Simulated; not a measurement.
# How long does HSE06 take for Ge12Te11?

The system is a supercell of composition Ge12Te11. A run at the HSE06 level (23 atoms, 1×1×1 shifted k mesh) needed 16 s, on one NVIDIA H100 GPU and 2 threads of an AMD EPYC 7R13 (Zen 3), building on an earlier run. Every run below took under a minute.

Cell: 23 atoms, edges of 8.454, 8.454 and 10.941 Å, angles of 90°, 90° and 120°, 29.44 Å³ per atom. Single points with forces, computed with an electronic-structure code. Settings: a 1×1×1 shifted k mesh; no spin polarisation. Each one ran with one NVIDIA H100 GPU and 2 threads of an AMD EPYC 7R13 (Zen 3).

| Method | Basis | Gap (eV) | Largest force (eV/Å) | Wall time | Notes |
| --- | --- | --- | --- | --- | --- |
| LDA | PAW (an earlier set), 420 eV | 0.85 | 0.213 | 16 s |  |
| PBE | PAW (an earlier set), 550 eV | 0.88 | 0.028 | 8.5 s |  |
| r²SCAN | PAW (an earlier set), 500 eV | 1.01 | 0.246 | 9.8 s |  |
| HSE06 | PAW (an earlier set), 420 eV | – | 0.235 | 16 s | started from an earlier run; also populations and analysis of states |

No ratio to PBE is drawn for r²SCAN or HSE06, since the runs differ in settings. At one k point in this cell, the results of HSE06 may be off.

Each time is the wall time of a single run on a shared host, where other jobs can slow it. Other jobs may have used the GPU too. The program was a development build of December 2026, and later builds may differ in speed. Gaps lie between the cell's highest filled and lowest empty level on the k mesh. The 1×1×1 mesh is coarse, and a denser one would cost more. The results hold for the settings shown, and need not be converged.
